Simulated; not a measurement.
# C3H8BN: results and run times by method

C3H8BN (SMILES BC(C)C=N) has 13 atoms, and is taken here as neutral and with spin multiplicity 1. A run at the CCSD(T)/def2-TZVPP level (267 basis functions) finished in 2.8 min, on 4 threads of an Arm Neoverse V1. Every run below took under five minutes.

Neighbour distances include: C–N 1.26 Å, C–C 1.49 to 1.53 Å, B–C 1.56 Å, N–H 1.02 Å. Single points, computed with an electronic-structure code. Hardware for each run: 4 threads of an Arm Neoverse V1.

| Method | Basis | Energy (hartree) | Correlation energy (hartree) | HOMO–LUMO gap (eV) | Dipole (D) | Wall time | Notes |
| --- | --- | --- | --- | --- | --- | --- | --- |
| PBE-D4 | def2-TZVPP (267 functions) | −198.49053 | – | 3.52 | 1.86 | 2.7 s | also forces |
| r²SCAN-D4 | def2-TZVPP (267 functions) | −198.63753 | – | 4.24 | 1.92 | 5.0 s | also forces |
| PBE0-D4 | def2-TZVPP (267 functions) | −198.51877 | – | 6.06 | – | 2.7 s |  |
| ωB97M-V | def2-TZVPP (267 functions) | −198.66068 | – | 10.36 | 1.95 | 11 s | also forces |
| ωB97X-V | def2-TZVPP (267 functions) | −198.70633 | – | 10.74 | – | 8.0 s |  |
| B2PLYP | def2-TZVPP (267 functions) | −198.57904 | – | – | – | 6.0 s | 5 frozen orbitals |
| MP2 | def2-QZVPP (525 functions) | −198.30133 | −0.86292 | – | – | 28 s | 5 frozen orbitals |
| CCSD(T) | def2-TZVPP (267 functions) | −198.32315 | −0.89409 | – | – | 2.8 min | 5 frozen orbitals |

With matching settings and hardware, r²SCAN-D4/def2-TZVPP took about 1.9 times as long as PBE-D4/def2-TZVPP, and ωB97M-V/def2-TZVPP about 4.1 times. No ratio to PBE-D4/def2-TZVPP is drawn for the other higher levels, since the runs differ in settings.

The CCSD(T)/def2-TZVPP run was launched with `dft run in.yaml --threads 4 --pin off --events-out ev --progress --plain --max-ram 10444MiB`.

Times are wall-clock times, each measured once on a shared host, where other jobs can slow it. The times of the program are those of a development build of December 2026. Unless noted, its times include a search for a lower state from other starts. Results belong to these settings; their convergence is not shown here.
